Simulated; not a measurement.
# Timings for C7H7Br: r²SCAN, CCSD(T) and more

C7H7Br (SMILES C=CC1=CC(Br)=CC1) has 15 atoms, and is taken here as neutral and with spin multiplicity 1. A run at the CCSD(T)/def2-SVP level (165 basis functions) took 4.1 min, on 2 threads of an Intel Xeon at 2.5 GHz (Skylake/Cascade Lake). Every run below took under five minutes.

Neighbour distances: C–Br 1.89 Å, C–C 1.35 to 1.51 Å, C–H 1.09 to 1.11 Å. Single points, computed with an electronic-structure code. Hardware for each run: 2 threads of an Intel Xeon at 2.5 GHz (Skylake/Cascade Lake).

| Method | Basis | Energy (hartree) | Correlation energy (hartree) | Wall time | Notes |
| --- | --- | --- | --- | --- | --- |
| MP2 | def2-TZVPP (363 functions) | −2843.00223 | −1.39359 | 75 s | 16 frozen orbitals |
| CCSD(T) | def2-SVP (165 functions) | −2842.25270 | −1.25376 | 4.1 min | 16 frozen orbitals |

No cost ratio is given, since the runs differ in settings.

Another geometry was used too. Neighbour distances: C–Br 1.89 Å, C–C 1.33 to 1.50 Å, C–H 1.07 to 1.09 Å. Single point, computed with an electronic-structure code. Settings: def2-SVP (165 functions); no search from other starts. r²SCAN-D4 took 8.4 s on 2 threads of an Intel Xeon at 2.5 GHz (Skylake/Cascade Lake). Result: energy −2844.38420 hartree, HOMO–LUMO gap 3.13 eV.

The CCSD(T)/def2-SVP run was launched with `dft run input.yaml --threads 2 --pin off --max-ram 5220MiB --events-out events.jsonl --progress --plain --runs-dir runs`.

Each time is the wall time of a single run on a shared host, where other jobs can slow it. The times of the program are those of a development build of December 2026. Unless noted, its times include a search for a lower state from other starts. The results hold for the settings shown, and need not be converged.
